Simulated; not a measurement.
# How long does r²SCAN take for TiMo3?

The system is a crystal of composition TiMo3. A relaxation of cell and atoms at the r²SCAN level (4 atoms, 18×18×18 k mesh) took 4.2 min, on 4 threads of an Intel Xeon at 2.7 GHz. Every run below took under five minutes.

Starting cell: 4 atoms, space group Immm, edges of 5.236 Å, angles of 144.8°, 130.1° and 62.6°, 15.66 Å³ per atom. Relaxations of cell and atoms, run with an electronic-structure code. Settings: an 18×18×18 k mesh; no spin polarisation.

| Method | Basis | Relaxed volume (Å³/atom) | Gap (eV) | Wall time | Hardware | Notes |
| --- | --- | --- | --- | --- | --- | --- |
| PBE | PAW, 420 eV | 15.77 | none | 2.8 min | 4 threads, Arm Neoverse V1 | also fields on a grid |
| r²SCAN | PAW, 500 eV | 15.62 | none | 4.2 min | 4 threads, Intel Xeon at 2.7 GHz |  |

No ratio is drawn from the two times, since the runs differ in hardware and settings.

The r²SCAN run was launched with `dft run input.yaml --threads 4 --pin off --max-ram 8192MiB --backend cpu --events-out ev --progress --plain --runs-dir out`.

Times are wall-clock times, each measured once on a shared host, where other jobs can slow it. The program was a development build of December 2026, and later builds may differ in speed. Results belong to these settings; their convergence is not shown here.
